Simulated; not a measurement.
# How long does CCSD(T) take for C7H9N?

C7H9N has 17 atoms, and is taken here with a charge of +1 and with spin multiplicity 2. A run at the CCSD(T)/def2-TZVPP level (374 basis functions) took 3.7 min, on one NVIDIA H100 GPU and 2 threads of an AMD EPYC 7R13 (Zen 3).

Neighbour distances: C–N 1.46 Å, C–C 1.39 to 1.51 Å, N–H 1.01 Å, C–H 1.08 to 1.09 Å. Single points, run with an electronic-structure code. Settings: unrestricted. Each one ran with one NVIDIA H100 GPU and 2 threads of an AMD EPYC 7R13 (Zen 3).

| Method | Basis | Energy (hartree) | Correlation energy (hartree) | Wall time | Notes |
| --- | --- | --- | --- | --- | --- |
| PBE-D4 | def2-TZVPP (374 functions) | −326.31333 | – | 16 s |  |
| r²SCAN-D4 | def2-TZVPP (374 functions) | −326.53557 | – | 16 s |  |
| B3LYP-D4 | def2-TZVPP (374 functions) | −326.75168 | – | 8.5 s |  |
| PBE0-D4 | def2-TZVPP (374 functions) | −326.33711 | – | 11 s |  |
| ωB97M-V | def2-TZVPP (374 functions) | −326.56582 | – | 19 s |  |
| B2PLYP | def2-TZVPP (374 functions) | −326.42450 | – | 23 s | 8 frozen orbitals |
| MP2 | def2-QZVPP (726 functions) | −325.96302 | −1.34943 | 42 s | 8 frozen orbitals |
| CCSD(T) | def2-TZVPP (374 functions) | −325.99224 | −1.39271 | 3.7 min | 8 frozen orbitals |

No ratio to PBE-D4/def2-TZVPP is drawn for the higher levels, because of different settings or searches for a lower state. The T1 diagnostic reaches 0.049, so coupled cluster is less dependable here than usual.

The CCSD(T)/def2-TZVPP run was launched with `dft run in.yaml --threads 2 --pin off --events-out ev --progress --plain --max-ram 32768MiB --backend cuda --devices 0, --max-vram 18GiB`.

Times are wall-clock times, each measured once on a host shared with other jobs, which makes it rough. Other jobs may have used the GPU too. The program was a development build of December 2026, and later builds may differ in speed. Unless noted, its times include a search for a lower state from other starts. The results hold for the settings shown, and need not be converged.
